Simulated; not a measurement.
# What PBE and HSE06 cost for Si52C

The system is a supercell of composition Si52C with a charge of −2 per cell. A run at the HSE06 level (53 atoms, 1×1×1 shifted k mesh) needed 61 s, on 8 threads of an Intel Xeon Platinum 8259CL (Cascade Lake), building on an earlier run. Every run below took under five minutes.

Cell: 53 atoms, edges of 11.603 Å, angles of 60°, 20.84 Å³ per atom. Single points with forces, computed with an electronic-structure code. Settings: no spin polarisation. Each run used 8 threads of an Intel Xeon Platinum 8259CL (Cascade Lake).

| Method | Basis | k mesh | Gap (eV) | Largest force (eV/Å) | Wall time | Notes |
| --- | --- | --- | --- | --- | --- | --- |
| PBE | PAW (an earlier set), 420 eV | 2×2×2 shifted | 0.03 | 0.018 | 9.8 s | started from an earlier run; also populations and analysis of states |
| r²SCAN | PAW (an earlier set), 500 eV | 2×2×2 shifted | 0.03 | 0.200 | 33 s |  |
| HSE06 | PAW (an earlier set), 420 eV | 1×1×1 shifted | – | 0.775 | 61 s | started from an earlier run; also populations and analysis of states |

No ratio to PBE is drawn for r²SCAN or HSE06, since the runs differ in settings. At one k point in this cell, the results of HSE06 may be off.

The HSE06 run was launched with `dft run input.yaml --threads 8 --pin off --max-ram 18841MiB --backend cpu --events-out ev --progress --plain --runs-dir out`.

Times are wall-clock times, each measured once on a host shared with other jobs, which makes it rough. The times of the program are those of a development build of December 2026. Gaps lie between the cell's highest filled and lowest empty level on the k mesh. The results hold for the settings shown, and need not be converged.
